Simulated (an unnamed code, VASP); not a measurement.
# Timings for TeO2: PBE, G₀W₀@PBEsol and more

The system is a crystal of composition TeO2. A run at the G₀W₀@PBEsol level (12 atoms, 2×2×2 k mesh) finished in 4.4 s in the unnamed code, on one NVIDIA H100 GPU and 2 threads of an AMD EPYC 7R13 (Zen 3).

Cell: 12 atoms, space group P4_12_12, edges of 4.796, 4.796 and 7.626 Å, angles of 90°, 14.62 Å³ per atom. Single points, computed with the unnamed code. Settings: no spin polarisation.

| Method | Basis | k mesh | Gap (eV) | Pressure (GPa) | Largest force (eV/Å) | Wall time | Hardware | Notes |
| --- | --- | --- | --- | --- | --- | --- | --- | --- |
| PBE | all-electron LAPW | 6×6×4 | 2.98 | 4.2 | 0.747 | 80 s | 8 threads, Intel Xeon Platinum 8375C (Ice Lake) | also forces, stress and populations |
| r²SCAN | PAW, 500 eV | 6×6×4 | 3.36 | −1.4 | 1.153 | 5.7 s | 1 × NVIDIA H100 + 2 threads, AMD EPYC 7R13 (Zen 3) | also forces, stress and bands on a path |
| HSE06 | PAW, 420 eV | 4×4×2 | 4.07 | −3.1 | 1.669 | 56 s | 1 × NVIDIA H100 + 2 threads, AMD EPYC 7R13 (Zen 3) | also forces, stress and bands on a path |
| PBE0 | PAW, 420 eV | 4×4×2 | 4.79 | −3.2 | 1.672 | 63 s | 1 × NVIDIA H100 + 2 threads, AMD EPYC 7R13 (Zen 3) | also forces, stress, bands on a path and fields on a grid |
| G₀W₀@PBEsol | PAW, 420 eV | 2×2×2 | 4.22 | – | – | 4.4 s | 1 × NVIDIA H100 + 2 threads, AMD EPYC 7R13 (Zen 3) | 340 empty bands; screening to 90 eV; contour deformation |

No ratio to PBE is drawn for the higher levels, since the runs differ in hardware and settings. The 4.22 eV of G₀W₀@PBEsol is a quasiparticle gap; its starting point has 3.12 eV. The forces show that the atoms are well away from equilibrium.

The starting cell is the same as above. Relaxations of cell and atoms, computed with the unnamed code. Settings: a 6×6×4 k mesh; no spin polarisation.

| Method | Basis | Relaxed volume (Å³/atom) | Gap (eV) | Wall time | Hardware |
| --- | --- | --- | --- | --- | --- |
| PBE | PAW, 420 eV | 15.92 | 2.90 | 36 s | 4 threads, AMD EPYC 9R45 (Zen 5) |
| r²SCAN | PAW (an earlier set), 500 eV | 15.08 | 3.52 | 1.8 min | 4 threads, Arm Neoverse V2 |

No cost ratio is given, since the runs differ in hardware and settings.

Another cell: 12 atoms, space group P4_12_12, edges of 4.816, 4.816 and 7.439 Å, angles of 90°, 14.38 Å³ per atom. Single points with forces and stress, run with VASP 6.6.1. Settings: plane waves to 520 eV with PAW (O, Te); a 4×4×4 k mesh; no spin polarisation. Each run used 1 MPI rank on an Intel Xeon Platinum 8488C (Sapphire Rapids).

| Method | Gap (eV) | Pressure (GPa) | Largest force (eV/Å) | Notes |
| --- | --- | --- | --- | --- |
| PBEsol | 2.88 | 0.2 | 0.006 | also bands on a path |
| r²SCAN | 3.32 | −1.2 | 0.587 | also bands on a path |
| HSE06 | 4.12 | −3.4 | 1.039 | PRECFOCK = Fast |

From PBEsol to HSE06 the gap goes from 2.88 to 4.12 eV.

Each step of the HSE06 (VASP) run was launched with `mpirun -np 1 vasp_std > vasp.out`.

Times are wall-clock times, each measured once on a shared host, where other jobs can slow it. Other jobs may have used the GPU too. The unnamed code was a development build of December 2026, and later builds may differ in speed. Gaps are read on the k mesh, which can miss the band edges. The results hold for the settings shown, and need not be converged.
